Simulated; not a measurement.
How long does r²SCAN take for CH3GaInN?

CH3GaInN has 7 atoms, and is taken here as neutral and with spin multiplicity 1. A run at the r²SCAN-D4/def2-SVP level (101 basis functions) finished in 3.3 s, on 1 thread of an Arm Neoverse V2. Every run below took under ten seconds.

Neighbour distances include: In–C 2.53 Å, Ga–N 2.21 Å, C–N 1.28 Å, N–H 1.04 Å. No bond of normal length joins CH2GaInN and H, which come within 2.29 Å. Single points, computed with an electronic-structure code. Each run used 1 thread of an Arm Neoverse V2.

Method     Basis                     Energy (hartree)  HOMO–LUMO gap (eV)  Wall time  Notes
r²SCAN-D4  def2-SVP (101 functions)  −2209.28137       2.32                3.3 s      no search from other starts; core potential
HF         STO-3G (58 functions)     −7676.44098       –                   6.3 s

No cost ratio is given, since the runs differ in settings.

The r²SCAN-D4/def2-SVP run was launched with:
    dft run input.yaml --threads 1 --pin off --max-ram 2610MiB --events-out events.jsonl --progress --plain --runs-dir runs

Times are wall-clock times, each measured once on a shared host, where other jobs can slow it. The times of the program are those of a development build of December 2026. Unless noted, its times include a search for a lower state from other starts. Results belong to these settings; their convergence is not shown here.
